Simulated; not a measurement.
NaGe32Si32: results and run times by method

The system is a supercell of composition NaGe32Si32 with a charge of +1 per cell. A run at the HSE06 level (65 atoms, 1×1×1 shifted k mesh) took 33 s, on one NVIDIA GB300 GPU and 8 threads of an Arm Neoverse V2. Every run below took under a minute.

Cell: 65 atoms, edges of 11.079 Å, angles of 90°, 20.92 Å³ per atom. Single point with forces, populations and analysis of states, computed with an electronic-structure code. Settings: plane waves to 420 eV with PAW; a 1×1×1 shifted k mesh; no spin polarisation; symmetry off. HSE06 took 33 s on one NVIDIA GB300 GPU and 8 threads of an Arm Neoverse V2. Result: gap 1.81 eV, largest force 0.091 eV/Å.

Starting cell: 65 atoms, edges of 11.079 Å, angles of 90°, 20.92 Å³ per atom. Its atoms' positions may differ from those above. Relaxation of the atoms, computed with an electronic-structure code. Further output: populations. Settings: plane waves to 420 eV with PAW; a 1×1×1 shifted k mesh; no spin polarisation; symmetry off. PBEsol took 7.3 s on one NVIDIA GB300 GPU and 8 threads of an Arm Neoverse V2. Result: gap 1.10 eV.

The HSE06 run was launched with:
    dft run in.yaml --threads 8 --pin off --max-ram 118750MiB --runs-dir r --events-out ev --progress --plain --backend cuda --devices 0,

Each time is the wall time of a single run on a host shared with other jobs, which makes it rough. Other jobs may have used the GPU too. The times of the program are those of a development build of December 2026. Gaps lie between the cell's highest filled and lowest empty level on the k mesh. Results belong to these settings; their convergence is not shown here.
